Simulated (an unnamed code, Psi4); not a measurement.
# How long does CAM-B3LYP take for CH7NOSi?

CH7NOSi has 11 atoms, and is taken here with a charge of −1 and with spin multiplicity 2. A run at the CAM-B3LYP/def2-SVPD level (143 basis functions) needed 38 s in Psi4, on 1 thread of an Intel Xeon Platinum 8259CL (Cascade Lake).

Neighbour distances include: Si–N 1.74 Å, C–O 1.41 Å, C–N 1.43 Å, Si–H 1.49 Å. Single point, computed with Psi4 1.11. Settings: def2-SVPD (143 functions); unrestricted; density fitting. CAM-B3LYP took 38 s on 1 thread of an Intel Xeon Platinum 8259CL (Cascade Lake). Result: energy −461.46151 hartree.

The highest filled level lies above zero in at least one run, where the extra charge is then held only by the finite basis.

Another geometry was used too. Neighbour distances include: Si–N 1.82 Å, C–O 1.42 Å, C–N 1.42 Å, Si–H 1.53 to 1.65 Å. Single point, run with the unnamed code. Settings: def2-SVP (95 functions); unrestricted HF. Result: energy −459.88860 hartree.

The CAM-B3LYP/def2-SVPD run was launched with `psi4 -n 1 job.in job.out`.

Each time is the wall time of a single run on a host shared with other jobs, which makes it rough. The results hold for the settings shown, and need not be converged.
